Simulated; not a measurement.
How long does CCSD(T) take for C3H9O2Y?

C3H9O2Y (SMILES C[O][Y]([CH3])[O]C) has 15 atoms, and is taken here as neutral and with spin multiplicity 1. A run at the CCSD(T)/def2-TZVPP level (337 basis functions) needed 24 s, on one NVIDIA H100 GPU and 2 threads of an AMD EPYC 7R13 (Zen 3). Every run below took under a minute.

Neighbour distances: Y–O 2.02 Å, Y–C 2.38 Å, C–O 1.39 Å, C–H 1.10 Å. Single points, run with an electronic-structure code. Settings: core potential. Each one ran with one NVIDIA H100 GPU and 2 threads of an AMD EPYC 7R13 (Zen 3).

Method     Basis                       Energy (hartree)  Correlation energy (hartree)  HOMO–LUMO gap (eV)  Dipole (D)  Wall time  Notes
PBE-D4     def2-TZVPP (337 functions)  −308.39616        –                             2.69                2.37        9.0 s      also forces
r²SCAN-D4  def2-TZVPP (337 functions)  −308.58243        –                             3.35                2.47        9.0 s      also forces
B3LYP-D4   def2-TZVPP (337 functions)  −308.75851        –                             4.10                2.48        10 s       also forces
PBE0-D4    def2-TZVPP (337 functions)  −308.39833        –                             4.66                –           9.5 s
ωB97X-V    def2-TZVPP (337 functions)  −308.60697        –                             8.67                –           10 s
B2PLYP     def2-TZVPP (337 functions)  −308.42548        –                             –                   –           12 s       5 frozen orbitals
MP2        def2-QZVPP (636 functions)  −308.08079        −1.39524                      –                   –           11 s       5 frozen orbitals
CCSD(T)    def2-TZVPP (337 functions)  −308.03454        −1.36602                      –                   –           24 s       5 frozen orbitals

No ratio to PBE-D4/def2-TZVPP is drawn for the higher levels, because of different settings or a GPU on a shared host.

The CCSD(T)/def2-TZVPP run was launched with:
    dft run in.yaml --threads 2 --pin off --events-out ev --progress --plain --max-ram 32768MiB --backend cuda --devices 0, --max-vram 18GiB

Times are wall-clock times, each measured once on a shared host, where other jobs can slow it. Other jobs may have used the GPU too. The times of the program are those of a development build of December 2026. Unless noted, its times include a search for a lower state from other starts. The results hold for the settings shown, and need not be converged.
